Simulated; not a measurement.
# In13P13H32: results and run times by method

In13P13H32 has 58 atoms, and is taken here with a charge of +1 and with spin multiplicity 2. A run at the PBE0-D4/def2-TZVP level (1323 basis functions) needed 59 s, on one NVIDIA H100 GPU and 11 threads of an AMD EPYC 7R13 (Zen 3). Every run below took under a minute.

Neighbour distances: In–P 2.53 to 2.68 Å, In–H 1.74 to 1.75 Å, P–H 1.43 to 1.44 Å. Single points, computed with an electronic-structure code. Settings: def2-TZVP (1323 functions); unrestricted; no search from other starts; density fitting; core potential. Hardware for each run: one NVIDIA H100 GPU and 11 threads of an AMD EPYC 7R13 (Zen 3).

| Method | Energy (hartree) | Wall time | Notes |
| --- | --- | --- | --- |
| BLYP-D4 | −6928.53332 | 25 s | started from an earlier run |
| PBE-D4 | −6927.08773 | 25 s | started from an earlier run |
| PBE0-D4 | −6927.48523 | 59 s |  |

No ratio to PBE-D4 is drawn for PBE0-D4, since the runs differ in settings.

The PBE0-D4 run was launched with `dft run in.yaml --threads 11 --pin off --events-out ev --progress --plain --max-ram 174080MiB --backend cuda --devices 0, --max-vram 75GiB`.

Each time is the wall time of a single run on a host shared with other jobs, which makes it rough. The times of the program are those of a development build of December 2026. Results belong to these settings; their convergence is not shown here.
